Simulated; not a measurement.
# How long does CCSD(T) take for CoB6?

CoB6 has 7 atoms, and is taken here with a charge of −1 and with spin multiplicity 5, which need not be its ground state. A run at the CCSD(T)/def2-SVPD level (154 basis functions) finished in 4.3 min, on 4 threads of an Arm Neoverse V1, building on an earlier run.

Neighbour distances: Co–B 1.79 to 2.02 Å, B–B 1.56 to 1.75 Å. Single points, run with an electronic-structure code. Settings: unrestricted; no search from other starts; started from an earlier run. Hardware for each run: 4 threads of an Arm Neoverse V1.

| Method | Basis | Energy (hartree) | Correlation energy (hartree) | Wall time | Notes |
| --- | --- | --- | --- | --- | --- |
| BLYP-D4 | def2-TZVPD (270 functions) | −1531.81558 | – | 22 s |  |
| PBE-D4 | def2-TZVPD (270 functions) | −1531.34062 | – | 18 s |  |
| r²SCAN-D4 | def2-TZVPD (270 functions) | −1531.68234 | – | 42 s |  |
| HF | def2-TZVPD (270 functions) | −1529.24266 | – | 34 s |  |
| PBE0-D4 | def2-TZVPD (270 functions) | −1531.32619 | – | 39 s |  |
| MP2 | def2-TZVPD (270 functions) | −1530.40668 | −1.16400 | 40 s | 11 frozen orbitals |
| CCSD(T) | def2-SVPD (154 functions) | −1529.87717 | −0.92892 | 4.3 min | 11 frozen orbitals |

No ratio to PBE-D4/def2-TZVPD is drawn for the higher levels, because of different settings or a start from an earlier run. ⟨S²⟩ of the unrestricted determinant reaches 7.18, against 6.00 for a pure spin state. The T1 diagnostic reaches 0.081, so coupled cluster is less dependable here than usual.

The CCSD(T)/def2-SVPD run was launched with `dft run in.yaml --threads 4 --pin off --events-out ev --progress --plain --max-ram 4787MiB`.

Times are wall-clock times, each measured once on a host shared with other jobs, which makes it rough. The times of the program are those of a development build of December 2026. Results belong to these settings; their convergence is not shown here.
